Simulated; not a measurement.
Li7Al2 at 11 levels of theory: results, times and hardware

Li7Al2 has 9 atoms, and is taken here with a charge of −1 and with spin multiplicity 1. A run at the CCSD(T)/def2-TZVPD level (205 basis functions) took 80 s, on 4 threads of an Arm Neoverse V2, building on an earlier run. Every run below took under five minutes.

Neighbour distances: Al–Al 2.47 Å, Li–Al 2.61 to 2.89 Å, Li–Li 2.84 to 3.19 Å. Single points, computed with an electronic-structure code. Settings: def2-TZVPD (205 functions); no search from other starts; started from an earlier run. Hardware for each run: 4 threads of an Arm Neoverse V2.

Method        Energy (hartree)  Correlation energy (hartree)  HOMO–LUMO gap (eV)  Wall time  Notes
LDA           −534.54273        –                             0.64                1.7 s
PBE-D4        −537.15849        –                             0.65                3.1 s
B97M-V        −537.62106        –                             0.67                13 s
r²SCAN-D4     −537.47613        –                             0.73                8.0 s      also forces
HF            −535.96039        –                             3.72                2.2 s
B3LYP-D4      −537.63953        –                             1.34                4.6 s
CAM-B3LYP-D4  −537.42766        –                             2.78                6.5 s
PBE0-D4       −537.21672        –                             1.51                4.3 s
PBE-QIDH      −537.04396        –                             –                   11 s       10 frozen orbitals
RPA@PBE       −536.91694        −1.00165                      –                   7.5 s      10 frozen orbitals
CCSD(T)       −536.55886        −0.59847                      –                   80 s       10 frozen orbitals

No ratio to PBE-D4 is drawn for the higher levels, because of different settings or a start from an earlier run.

The CCSD(T) run was launched with:
    dft run in.yaml --threads 4 --pin off --events-out ev --progress --plain --max-ram 3916MiB

Each time is the wall time of a single run on a shared host, where other jobs can slow it. The program was a development build of December 2026, and later builds may differ in speed. Results belong to these settings; their convergence is not shown here.
